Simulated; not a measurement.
The cost of calculations on C2H4BBrO

C2H4BBrO has 9 atoms, and is taken here as neutral and with spin multiplicity 1. A run at the CCSD(T)/def2-TZVPP level (228 basis functions) needed 2.6 min, on 4 threads of an Arm Neoverse V2. Every run below took under five minutes.

Neighbour distances include: B–Br 1.90 Å, C–O 1.46 Å, B–O 1.36 Å, C–C 1.53 Å. Single points, run with an electronic-structure code. Each run used 4 threads of an Arm Neoverse V2.

Method     Basis                       Energy (hartree)  Correlation energy (hartree)  HOMO–LUMO gap (eV)  Dipole (D)  Wall time  Notes
PBE-D4     def2-TZVPP (228 functions)  −2752.37402       –                             5.74                2.48        2.4 s      also forces
r²SCAN-D4  def2-TZVPP (228 functions)  −2752.86522       –                             6.38                2.60        4.9 s      also forces
B3LYP-D4   def2-TZVPP (228 functions)  −2753.02327       –                             7.56                2.59        4.2 s      also forces
PBE0-D4    def2-TZVPP (228 functions)  −2752.47857       –                             8.03                –           2.7 s
ωB97X-V    def2-TZVPP (228 functions)  −2752.69260       –                             12.65               –           7.5 s
B2PLYP     def2-TZVPP (228 functions)  −2752.45020       –                             –                   –           5.5 s      13 frozen orbitals
MP2        def2-QZVPP (437 functions)  −2751.51693       −1.30126                      –                   –           19 s       13 frozen orbitals
CCSD(T)    def2-TZVPP (228 functions)  −2751.16071       −1.00227                      –                   –           2.6 min    13 frozen orbitals

With matching settings and hardware, r²SCAN-D4/def2-TZVPP took about 2.0 times as long as PBE-D4/def2-TZVPP, and B3LYP-D4/def2-TZVPP about 1.7 times. No ratio to PBE-D4/def2-TZVPP is drawn for the other higher levels, since the runs differ in settings.

The CCSD(T)/def2-TZVPP run was launched with:
    dft run in.yaml --threads 4 --pin off --events-out ev --progress --plain --max-ram 10444MiB

Times are wall-clock times, each measured once on a host shared with other jobs, which makes it rough. The program was a development build of December 2026, and later builds may differ in speed. Unless noted, its times include a search for a lower state from other starts. Results belong to these settings; their convergence is not shown here.
